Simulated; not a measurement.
Timings for Li3Pb: PBE and r²SCAN

The system is a crystal of composition Li3Pb. A run at the r²SCAN level (12 atoms, 12×12×4 k mesh) needed 5.3 min, on 1 thread of an Intel Xeon Platinum 8259CL (Cascade Lake). Every run below took under ten minutes.

Cell: 12 atoms, space group Fm-3m, edges of 4.735, 4.735 and 11.602 Å, angles of 90°, 90° and 120°, 18.78 Å³ per atom. Single points with forces and stress, run with an electronic-structure code. Settings: no spin polarisation. Hardware for each run: 1 thread of an Intel Xeon Platinum 8259CL (Cascade Lake).

Method  Basis        k mesh   Gap (eV)  Pressure (GPa)  Largest force (eV/Å)  Wall time  Notes
PBE     PAW, 420 eV  6×6×2    none      0.1             0.027                 12 s
r²SCAN  PAW, 500 eV  12×12×4  none      −0.4            0.004                 5.3 min    also bands on a path, DOS and populations

No ratio is drawn from the two times, since the runs differ in settings.

The r²SCAN run was launched with:
    dft run input.yaml --threads 1 --pin off --max-ram 2560MiB --backend cpu --events-out ev --progress --plain --runs-dir out

Times are wall-clock times, each measured once on a shared host, where other jobs can slow it. The program was a development build of December 2026, and later builds may differ in speed. Results belong to these settings; their convergence is not shown here.
